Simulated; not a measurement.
# C2H6AlBr: results and run times by method

C2H6AlBr (SMILES [CH3][Al]([CH3])[Br]) has 10 atoms, and is taken here as neutral and with spin multiplicity 1. A run at the CCSD(T)/def2-TZVPP level (236 basis functions) finished in 2.4 min, on 4 threads of an Arm Neoverse V1. Every run below took under five minutes.

Neighbour distances: Al–Br 2.28 Å, Al–C 1.94 Å, C–H 1.09 to 1.10 Å. Single points, computed with an electronic-structure code. Each run used 4 threads of an Arm Neoverse V1.

| Method | Basis | Energy (hartree) | Correlation energy (hartree) | HOMO–LUMO gap (eV) | Dipole (D) | Wall time | Notes |
| --- | --- | --- | --- | --- | --- | --- | --- |
| BLYP-D4 | def2-TZVPP (236 functions) | −2896.52468 | – | 4.96 | – | 2.3 s |  |
| revPBE-D4 | def2-TZVPP (236 functions) | −2896.25159 | – | 5.06 | – | 2.1 s |  |
| B97M-V | def2-TZVPP (236 functions) | −2896.01823 | – | 5.56 | – | 9.5 s |  |
| r²SCAN-D4 | def2-TZVPP (236 functions) | −2896.44512 | – | 5.62 | 2.17 | 5.5 s | also forces |
| HSE06-D4 | def2-TZVPP (236 functions) | −2896.02049 | – | 6.24 | – | 3.6 s |  |
| LC-ωPBE | def2-TZVPP (236 functions) | −2896.05001 | – | 11.75 | – | 2.7 s |  |
| PBE0-D4 | def2-TZVPP (236 functions) | −2896.02769 | – | 7.01 | – | 3.0 s |  |
| B2PLYP | def2-TZVPP (236 functions) | −2895.95673 | – | – | – | 5.5 s | 16 frozen orbitals |
| MP2 | def2-QZVPP (453 functions) | −2894.81034 | −1.05624 | – | – | 21 s | 16 frozen orbitals |
| RPA@PBE | def2-TZVPP (236 functions) | −2894.81327 | −1.16382 | – | – | 5.5 s | 16 frozen orbitals |
| CCSD(T) | def2-TZVPP (236 functions) | −2894.46957 | −0.77561 | – | – | 2.4 min | 16 frozen orbitals |

On like hardware and at like settings, B2PLYP/def2-TZVPP took about 2.4 times as long as BLYP-D4/def2-TZVPP, RPA@PBE/def2-TZVPP about 2.4 times and CCSD(T)/def2-TZVPP about 63 times. No ratio to BLYP-D4/def2-TZVPP is drawn for r²SCAN-D4/def2-TZVPP or MP2/def2-QZVPP, since the runs differ in settings.

The CCSD(T)/def2-TZVPP run was launched with `dft run in.yaml --threads 4 --pin off --events-out ev --progress --plain --max-ram 10444MiB`.

Times are wall-clock times, each measured once on a host shared with other jobs, which makes it rough. The program was a development build of December 2026, and later builds may differ in speed. Unless noted, its times include a search for a lower state from other starts. Results belong to these settings; their convergence is not shown here.
